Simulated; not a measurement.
# InP: results and run times by method

The system is a periodic cell of composition InP. A run at the r²SCAN level (64 atoms, 1×1×1 shifted k mesh) needed 94 s, on 7 threads of an Arm Neoverse V2.

Cell: 64 atoms, space group P1, edges of 11.509 Å, angles of 90°, 23.82 Å³ per atom. Single points with forces, populations and analysis of states, computed with an electronic-structure code. Settings: a 1×1×1 shifted k mesh; no spin polarisation; symmetry off. Hardware for each run: 7 threads of an Arm Neoverse V2.
- PBE (plane waves to 420 eV with PAW): 52 s; gap 1.71 eV, largest force 4.778 eV/Å
- r²SCAN (plane waves to 500 eV with PAW): 94 s; gap 2.08 eV, largest force 4.856 eV/Å

No ratio is drawn from the two times, since the runs differ in settings. The forces show that the atoms are well away from equilibrium.

Times are wall-clock times, each measured once on a shared host, where other jobs can slow it. The program was a development build of December 2026, and later builds may differ in speed. Gaps are read on the k mesh, which can miss the band edges. The results hold for the settings shown, and need not be converged.
